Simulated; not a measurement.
# What HF and r²SCAN cost for C3H3FN2O

C3H3FN2O (SMILES On1cc(F)cn1) has 10 atoms, and is taken here as neutral and with spin multiplicity 1. A run at the r²SCAN-D4/def2-SVP level (113 basis functions) needed 4.2 s, on 2 threads of an Intel Xeon at 2.5 GHz (Skylake/Cascade Lake).

Neighbour distances include: C–F 1.34 Å, N–O 1.36 Å, N–N 1.31 Å, C–N 1.33 to 1.34 Å. Single points, computed with an electronic-structure code. Hardware for each run: 2 threads of an Intel Xeon at 2.5 GHz (Skylake/Cascade Lake).
- r²SCAN-D4 (def2-SVP, 113 functions; no search from other starts): 4.2 s; energy −400.09252 hartree, HOMO–LUMO gap 5.44 eV
- HF (STO-3G, 38 functions): 0.73 s; energy −393.22194 hartree

No ratio is drawn from the two times, since the runs differ in settings.

The r²SCAN-D4/def2-SVP run was launched with `dft run input.yaml --threads 2 --pin off --max-ram 5220MiB --events-out events.jsonl --progress --plain --runs-dir runs`.

Times are wall-clock times, each measured once on a host shared with other jobs, which makes it rough. The times of the program are those of a development build of December 2026. Unless noted, its times include a search for a lower state from other starts. The results hold for the settings shown, and need not be converged.
